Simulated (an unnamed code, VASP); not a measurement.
# How long does HSE06 take for GeS?

The system is a slab of composition GeS. A run at the HSE06 level (2 atoms, 6×6×1 k mesh) needed 20 s in the unnamed code, on one NVIDIA H100 GPU and 2 threads of an AMD EPYC 7R13 (Zen 3).

Cell: 2 atoms, edges of 3.457, 3.457 and 26.509 Å, angles of 90°, 90° and 120°. Single points with forces, stress and bands on a path, computed with the unnamed code. Settings: no spin polarisation.

| Method | Basis | k mesh | Gap (eV) | Largest force (eV/Å) | Wall time | Hardware |
| --- | --- | --- | --- | --- | --- | --- |
| PBE | PAW, 420 eV | 12×12×1 | 2.51 | 0.321 | 5.4 s | 2 threads, AMD EPYC 7R13 (Zen 3) |
| r²SCAN | PAW, 500 eV | 12×12×1 | 2.85 | 0.001 | 9.2 s | 2 threads, AMD EPYC 7R13 (Zen 3) |
| HF | PAW, 420 eV | 6×6×1 | 9.09 | 0.446 | 21 s | 1 × NVIDIA H100 + 2 threads, AMD EPYC 7R13 (Zen 3) |
| HSE06 | PAW, 420 eV | 6×6×1 | 3.33 | 0.054 | 20 s | 1 × NVIDIA H100 + 2 threads, AMD EPYC 7R13 (Zen 3) |
| PBE0 | PAW, 420 eV | 6×6×1 | 4.04 | 0.075 | 15 s | 1 × NVIDIA H100 + 2 threads, AMD EPYC 7R13 (Zen 3) |

No ratio to PBE is drawn for r²SCAN, HSE06 or PBE0, since the runs differ in hardware or settings.

Another structure of this composition, at the start: 2 atoms, edges of 3.490, 3.490 and 24.600 Å, angles of 90°, 90° and 120°. Relaxations of the atoms and part of the cell, computed with the unnamed code. Settings: a 12×12×1 k mesh; no spin polarisation. Hardware for each run: one NVIDIA H100 GPU and 2 threads of an AMD EPYC 7R13 (Zen 3).

| Method | Basis | Gap (eV) | Wall time | Notes |
| --- | --- | --- | --- | --- |
| PBEsol | PAW, 420 eV | 2.50 | 4.4 s | also fields on a grid |
| r²SCAN | PAW, 500 eV | 2.85 | 7.9 s |  |

No ratio is drawn from the two times, since the runs differ in settings.

Cell: 2 atoms, edges of 3.457, 3.457 and 26.509 Å, angles of 90°, 90° and 120°. Single points with forces and stress, run with VASP 6.6.1. Settings: no spin polarisation.

| Method | Basis | k mesh | Gap (eV) | Largest force (eV/Å) | Hardware | Notes |
| --- | --- | --- | --- | --- | --- | --- |
| LDA | PAW (Ge_d, S), 410 eV | 12×12×1 | 2.40 | 0.066 | 1 MPI rank, Intel Xeon |  |
| r²SCAN | PAW (Ge_d, S), 450 eV | 12×12×1 | 2.85 | 0.005 | 1 MPI rank, Intel Xeon | also fields on a grid |
| PBE0 | PAW (Ge_d, S), 410 eV | 6×6×1 | 4.05 | 0.072 | 1 MPI rank, virtual AMD Turin |  |

The starting cell is the same as just above. Relaxation of the atoms and part of the cell, computed with the unnamed code. Further output: fields on a grid. Settings: plane waves to 420 eV with PAW; a 6×6×1 k mesh; no spin polarisation. HSE06 took 39 s on one NVIDIA H100 GPU and 2 threads of an AMD EPYC 7R13 (Zen 3). Result: gap 3.32 eV.

Each step of the PBE0 (VASP) run was launched with `mpirun -np 1 vasp_std > vasp.out`.

Times are wall-clock times, each measured once on a host shared with other jobs, which makes it rough. Other jobs may have used the GPU too. The unnamed code was a development build of December 2026, and later builds may differ in speed. Gaps lie between the cell's highest filled and lowest empty level on the k mesh. The results hold for the settings shown, and need not be converged.
